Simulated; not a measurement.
How long does r²SCAN take for C5H7NO3?

C5H7NO3 (SMILES C=C(OC=O)C(=O)NC) has 16 atoms, and is taken here as neutral and with spin multiplicity 1. A run at the r²SCAN-D4/def2-SVP level (161 basis functions) finished in 2.7 s, on 4 threads of an Arm Neoverse V1. Every run below took under ten seconds.

Neighbour distances include: C–O 1.20 to 1.41 Å, C–N 1.34 to 1.44 Å, C–C 1.32 to 1.51 Å, N–H 1.01 Å. Single points, run with an electronic-structure code. Each run used 4 threads of an Arm Neoverse V1.

Method     Basis                     Energy (hartree)  Wall time  Notes
r²SCAN-D4  def2-SVP (161 functions)  −474.55105        2.7 s      no search from other starts
HF         STO-3G (52 functions)     −466.27937        0.28 s

No ratio is drawn from the two times, since the runs differ in settings.

The r²SCAN-D4/def2-SVP run was launched with:
    dft run input.yaml --threads 4 --pin off --max-ram 7830MiB --events-out events.jsonl --progress --plain --runs-dir runs

Each time is the wall time of a single run on a shared host, where other jobs can slow it. The times of the program are those of a development build of December 2026. Unless noted, its times include a search for a lower state from other starts. The results hold for the settings shown, and need not be converged.
